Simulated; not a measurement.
# How long does CCSD(T) take for CAlPS?

CAlPS (SMILES P#[C][Al+][S-]) has 4 atoms, and is taken here as neutral and with spin multiplicity 1. A run at the CCSD(T)/def2-TZVPP level (157 basis functions) took 26 s, on 1 thread of an Intel Xeon at 2.5 GHz (Skylake/Cascade Lake). Every run below took under a minute.

Neighbour distances: Al–S 2.00 Å, C–P 1.55 Å, Al–C 1.89 Å. Single points, computed with an electronic-structure code. Hardware for each run: 1 thread of an Intel Xeon at 2.5 GHz (Skylake/Cascade Lake).

| Method | Basis | Energy (hartree) | Correlation energy (hartree) | HOMO–LUMO gap (eV) | Dipole (D) | Wall time | Notes |
| --- | --- | --- | --- | --- | --- | --- | --- |
| PBE0 | def2-TZVPD (169 functions) | −1019.67808 | – | 4.09 | 4.95 | 11 s | also forces |
| CCSD(T) | def2-TZVPP (157 functions) | −1018.66362 | −0.57591 | – | – | 26 s | 16 frozen orbitals |

No ratio is drawn from the two times, since the runs differ in settings.

Another geometry was used too. Neighbour distances: Al–S 2.07 Å, C–P 1.58 Å, Al–C 1.93 Å. Single point, run with an electronic-structure code. Settings: def2-SVP (68 functions); no search from other starts. r²SCAN-D4 took 3.3 s on 1 thread of an Intel Xeon at 2.5 GHz (Skylake/Cascade Lake). Result: energy −1019.63116 hartree.

The CCSD(T)/def2-TZVPP run was launched with `dft run input.yaml --threads 1 --pin off --max-ram 2610MiB --events-out events.jsonl --progress --plain --runs-dir runs`.

Each time is the wall time of a single run on a shared host, where other jobs can slow it. The program was a development build of December 2026, and later builds may differ in speed. Unless noted, its times include a search for a lower state from other starts. Results belong to these settings; their convergence is not shown here.
